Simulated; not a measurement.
# The cost of calculations on Au6O2

Au6O2 has 8 atoms, and is taken here as neutral and with spin multiplicity 1. A run at the MP2/def2-TZVP level (302 basis functions) finished in 2.0 min, on 4 threads of an Intel Xeon Platinum 8259CL (Cascade Lake), building on an earlier run. Every run below took under five minutes.

Neighbour distances: Au–Au 2.51 to 2.94 Å, Au–O 1.95 to 2.12 Å. Single points, run with an electronic-structure code. Settings: def2-TZVP (302 functions); no search from other starts; core potential; started from an earlier run. Hardware for each run: 4 threads of an Intel Xeon Platinum 8259CL (Cascade Lake).
- PBE-D4 (also forces): 15 s; energy −965.11756 hartree, HOMO–LUMO gap 0.29 eV, dipole 3.16 D
- revPBE-D4: 14 s; energy −965.48735 hartree, HOMO–LUMO gap 0.29 eV
- r²SCAN-D4: 27 s; energy −965.27378 hartree, HOMO–LUMO gap 0.41 eV
- PBE0-D4: 41 s; energy −964.75826 hartree, HOMO–LUMO gap 1.46 eV
- ωB97X-V: 79 s; energy −964.62819 hartree, HOMO–LUMO gap 4.89 eV
- MP2 (2 frozen orbitals): 2.0 min; energy −961.63754 hartree, correlation energy −3.25951 hartree

No ratio to PBE-D4 is drawn for the higher levels, since the runs differ in settings.

The MP2 run was launched with `dft run in.yaml --threads 4 --pin off --events-out ev --progress --plain --max-ram 4787MiB`.

Times are wall-clock times, each measured once on a shared host, where other jobs can slow it. The times of the program are those of a development build of December 2026. The results hold for the settings shown, and need not be converged.
